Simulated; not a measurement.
How long does r²SCAN take for LiSiNHCl?

LiSiNHCl (SMILES N=[Si+][Li-][Cl]) has 5 atoms, and is taken here as neutral and with spin multiplicity 1. A run at the r²SCAN-D4/def2-SVP level (64 basis functions) needed 1.9 s, on 1 thread of an Arm Neoverse V1. Every run below took under ten seconds.

Neighbour distances: Si–N 1.59 Å, Li–Cl 2.03 Å, Li–Si 2.57 Å, N–H 1.00 Å. Single points, run with an electronic-structure code. Hardware for each run: 1 thread of an Arm Neoverse V1.

Method     Basis                    Energy (hartree)  Wall time  Notes
r²SCAN-D4  def2-SVP (64 functions)  −812.23965        1.9 s      no search from other starts
HF         STO-3G (29 functions)    −801.88635        0.20 s

No ratio is drawn from the two times, since the runs differ in settings.

The r²SCAN-D4/def2-SVP run was launched with:
    dft run input.yaml --threads 1 --pin off --max-ram 2610MiB --events-out events.jsonl --progress --plain --runs-dir runs

Times are wall-clock times, each measured once on a shared host, where other jobs can slow it. The times of the program are those of a development build of December 2026. Unless noted, its times include a search for a lower state from other starts. The results hold for the settings shown, and need not be converged.
